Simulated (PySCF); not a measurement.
# What TPSS and PBE0 cost for C6H12BrF

C6H12BrF (SMILES CC(Br)CC(C)CF) has 20 atoms, and is taken here as neutral and with spin multiplicity 1. An NMR calculation at the PBE0/6-31G* level (154 basis functions) took 22 s in PySCF, on 1 thread of an Intel Xeon Platinum 8581C (Emerald Rapids).

Neighbour distances: C–Br 1.98 Å, C–F 1.38 Å, C–C 1.52 to 1.54 Å, C–H 1.09 to 1.10 Å. NMR calculation, run with PySCF 2.14.0 (with in-house routines). Settings: 6-31G* (154 functions); density fitting. PBE0 took 22 s on 1 thread of an Intel Xeon Platinum 8581C (Emerald Rapids). Result: mean C shielding 150.1 ppm, mean H shielding 30.09 ppm, HOMO–LUMO gap 7.89 eV.

Another geometry was used too. Neighbour distances: C–Br 1.97 Å, C–F 1.37 Å, C–C 1.52 to 1.54 Å, C–H 1.09 to 1.10 Å. Single point, run with PySCF 2.14.0 (with in-house routines). Settings: cc-pVDZ (185 functions); density fitting. TPSS took 36 s on 1 thread of an Intel Xeon Platinum 8581C (Emerald Rapids). Result: energy −2909.80976 hartree, HOMO–LUMO gap 5.75 eV, dipole 0.81 D.

Each time is the wall time of a single run on a host shared with other jobs, which makes it rough. The results hold for the settings shown, and need not be converged.
